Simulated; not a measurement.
# How long does r²SCAN take for In6Se6?

The system is a slab of composition In6Se6. A relaxation of the atoms and part of the cell at the r²SCAN level (12 atoms, 9×9×1 k mesh) finished in 5.4 min, on 8 threads of an Intel Xeon Platinum 8488C (Sapphire Rapids). Every run below took under ten minutes.

Starting cell: 12 atoms, edges of 4.034, 4.034 and 69.930 Å, angles of 90°, 90° and 120°. Relaxations of the atoms and part of the cell, computed with an electronic-structure code. Further output: fields on a grid. Settings: a 9×9×1 k mesh; no spin polarisation. Each one ran with 8 threads of an Intel Xeon Platinum 8488C (Sapphire Rapids).

| Method | Basis | Gap (eV) | Wall time |
| --- | --- | --- | --- |
| LDA | PAW, 420 eV | 0.73 | 2.7 min |
| PBE | PAW, 420 eV | 1.00 | 4.2 min |
| r²SCAN | PAW, 500 eV | 1.30 | 5.4 min |

No ratio to PBE is drawn for r²SCAN, since the runs differ in settings.

The r²SCAN run was launched with `dft run input.yaml --threads 8 --pin off --max-ram 22528MiB --backend cpu --events-out ev --progress --plain --runs-dir out`.

Times are wall-clock times, each measured once on a shared host, where other jobs can slow it. The program was a development build of December 2026, and later builds may differ in speed. Gaps lie between the cell's highest filled and lowest empty level on the k mesh. The results hold for the settings shown, and need not be converged.
